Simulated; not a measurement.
# Si9H12S at 10 levels of theory: results, times and hardware

Si9H12S has 22 atoms, and is taken here as neutral and with spin multiplicity 1. A run at the CCSD(T)/def2-TZVPP level finished in 56 s, on one NVIDIA H100 GPU and 4 threads of an AMD EPYC 7R13 (Zen 3).

Neighbour distances: Si–S 2.17 Å, Si–Si 2.32 to 2.37 Å, Si–H 1.49 to 1.50 Å. Single points, run with an electronic-structure code. Settings: def2-TZVPP. Hardware for each run: one NVIDIA H100 GPU and 4 threads of an AMD EPYC 7R13 (Zen 3).

| Method | Energy (hartree) | Dipole (D) | Wall time | Notes |
| --- | --- | --- | --- | --- |
| LDA | −2999.21318 | 0.96 | 6.4 s | also forces |
| PBE-D4 | −3009.57184 | 0.81 | 4.4 s | also forces |
| B97M-V | −3010.29343 | 0.54 | 6.8 s | also forces |
| r²SCAN-D4 | −3010.79438 | 0.89 | 4.3 s | also forces |
| B3LYP-D4 | −3011.28448 | 0.91 | 5.3 s | also forces |
| PBE0-D4 | −3009.85691 | 0.94 | 5.7 s | also forces |
| ωB97M-V | −3010.79871 | 0.93 | 9.4 s | also forces |
| B2PLYP | −3009.79192 | – | 8.1 s |  |
| MP2 | −3006.31860 | – | 4.3 s |  |
| CCSD(T) | −3006.52685 | – | 56 s |  |

No ratio to PBE-D4 is drawn for the higher levels, because of different settings or a GPU on a shared host.

Each time is the wall time of a single run on a host shared with other jobs, which makes it rough. Other jobs may have used the GPU too. The program was a development build of December 2026, and later builds may differ in speed. Unless noted, its times include a search for a lower state from other starts. The results hold for the settings shown, and need not be converged.
